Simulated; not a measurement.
# What PBE and MP2 cost for C9H17O4Ta

C9H17O4Ta has 31 atoms, and is taken here as neutral and with spin multiplicity 1. A run at the MP2/def2-SVP level (299 basis functions) needed 16 s, on 4 threads of an Arm Neoverse V2, building on an earlier run. Every run below took under a minute.

Neighbour distances include: Ta–O 1.94 Å, Ta–C 2.47 to 2.50 Å, C–O 1.38 to 1.39 Å, C–C 1.41 to 1.42 Å. Single points, run with an electronic-structure code. Settings: no search from other starts; core potential; started from an earlier run. Each run used 4 threads of an Arm Neoverse V2.
- PBE-D4 (def2-SVP, 299 functions): 8.0 s; energy −710.05791 hartree, HOMO–LUMO gap 3.64 eV
- r²SCAN-D4 (def2-TZVP, 545 functions): 28 s; energy −711.22306 hartree, HOMO–LUMO gap 4.02 eV
- PBE0-D4 (def2-SVP, 299 functions): 14 s; energy −710.05223 hartree, HOMO–LUMO gap 5.70 eV
- MP2 (def2-SVP, 299 functions; 13 frozen orbitals): 16 s; energy −708.49171 hartree, correlation energy −2.31333 hartree

No ratio to PBE-D4/def2-SVP is drawn for r²SCAN-D4/def2-TZVP, PBE0-D4/def2-SVP or MP2/def2-SVP, because of different settings or a start from an earlier run.

The MP2/def2-SVP run was launched with `dft run in.yaml --threads 4 --pin off --events-out ev --progress --plain --max-ram 6963MiB`.

Times are wall-clock times, each measured once on a shared host, where other jobs can slow it. The times of the program are those of a development build of December 2026. Results belong to these settings; their convergence is not shown here.
